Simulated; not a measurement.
# The cost of calculations on CH4NSn

CH4NSn has 7 atoms, and is taken here with a charge of +1 and with spin multiplicity 1. A run at the B3LYP-D4/def2-TZVPP level (168 basis functions) needed 3.1 s, on 2 threads of an Arm Neoverse V1.

Neighbour distances include: Sn–N 2.17 Å, C–N 1.23 Å, Sn–H 1.71 Å, N–H 1.02 Å. Single points, computed with an electronic-structure code. Settings: def2-TZVPP (168 functions); core potential. Each run used 2 threads of an Arm Neoverse V1.

| Method | Energy (hartree) | HOMO–LUMO gap (eV) | Wall time |
| --- | --- | --- | --- |
| PBE-D4 | −309.10257 | – | 2.1 s |
| r²SCAN-D4 | −309.23915 | – | 4.8 s |
| B3LYP-D4 | −309.29541 | – | 3.1 s |
| PBE0-D4 | −309.10035 | 3.03 | 2.9 s |
| ωB97M-V | −309.10403 | – | 9.5 s |

At the same numerical settings on the same kind of machine, r²SCAN-D4 took about 2.3 times as long as PBE-D4, and ωB97M-V about 4.5 times.

The B3LYP-D4 run was launched with `dft run in.yaml --threads 2 --pin off --events-out ev --progress --plain --max-ram 4352MiB`.

Each time is the wall time of a single run on a host shared with other jobs, which makes it rough. The times of the program are those of a development build of December 2026. Unless noted, its times include a search for a lower state from other starts. Results belong to these settings; their convergence is not shown here.
